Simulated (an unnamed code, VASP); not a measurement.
# SiN: results and run times by method

The system is a crystal of composition SiN.

Starting cell: 2 atoms, space group Fm-3m, edges of 2.558 Å, angles of 60°, 5.92 Å³ per atom. Relaxations of cell and atoms, computed with the unnamed code. Settings: plane waves to 420 eV with PAW; a 10×10×10 k mesh; no spin polarisation. Hardware for each run: 2 threads of an Arm Neoverse V2.

| Method | Relaxed volume (Å³/atom) | Gap (eV) | Wall time |
| --- | --- | --- | --- |
| PBE | 9.64 | none | 3.9 s |
| PBEsol | 9.40 | none | 3.4 s |

No ratio is drawn from the two times, because of possibly different numbers of steps.

Another cell: 2 atoms, space group Fm-3m, edges of 2.750 Å, angles of 60°, 7.35 Å³ per atom. Single point, run with VASP 6.6.1. Settings: plane waves to 660 eV with PAW (N, Si); a 15×15×15 k mesh; no spin polarisation; r²SCAN with 1 MPI rank on an AMD EPYC (Zen 3). Result: no gap, pressure 79.7 GPa.

r²SCAN includes a first step with PBE.

Each step of the r²SCAN run was launched with `mpirun -np 1 vasp_std > vasp.out`.

Each time is the wall time of a single run on a shared host, where other jobs can slow it. The times of the unnamed code are those of a development build of December 2026. Results belong to these settings; their convergence is not shown here.
